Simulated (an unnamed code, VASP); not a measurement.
# Timings for LiRu2Si2: r²SCAN

The system is a crystal of composition LiRu2Si2. A run at the r²SCAN level (5 atoms, 5×5×5 k mesh) took 7.2 s in the unnamed code, on 1 thread of an Arm Neoverse V1.

Starting cell: 5 atoms, space group I4/mmm, edges of 3.940, 3.940 and 5.295 Å, angles of 68.2°, 68.2° and 90°, 13.98 Å³ per atom. Relaxation of cell and atoms, computed with VASP 6.6.1. Settings: plane waves to 750 eV with PAW (Li_sv, Ru_pv, Si); a 7×7×7 k mesh; no spin polarisation; PBE. Result: relaxed volume 15.91 Å³/atom, no gap.

Another cell: 5 atoms, space group I4/mmm, edges of 3.771, 3.771 and 5.288 Å, angles of 69.1°, 69.1° and 90°, 12.98 Å³ per atom. Single point with forces and stress, computed with the unnamed code. Settings: plane waves to 500 eV with PAW; a 5×5×5 k mesh; no spin polarisation. r²SCAN took 7.2 s on 1 thread of an Arm Neoverse V1. Result: no gap, pressure 41.9 GPa, largest force 1.396 eV/Å.

The forces show that the atoms are well away from equilibrium.

The r²SCAN run was launched with `dft run input.yaml --threads 1 --pin off --max-ram 2560MiB --backend cpu --events-out ev --progress --plain --runs-dir out`.

Each time is the wall time of a single run on a shared host, where other jobs can slow it. The unnamed code was a development build of December 2026, and later builds may differ in speed. Results belong to these settings; their convergence is not shown here.
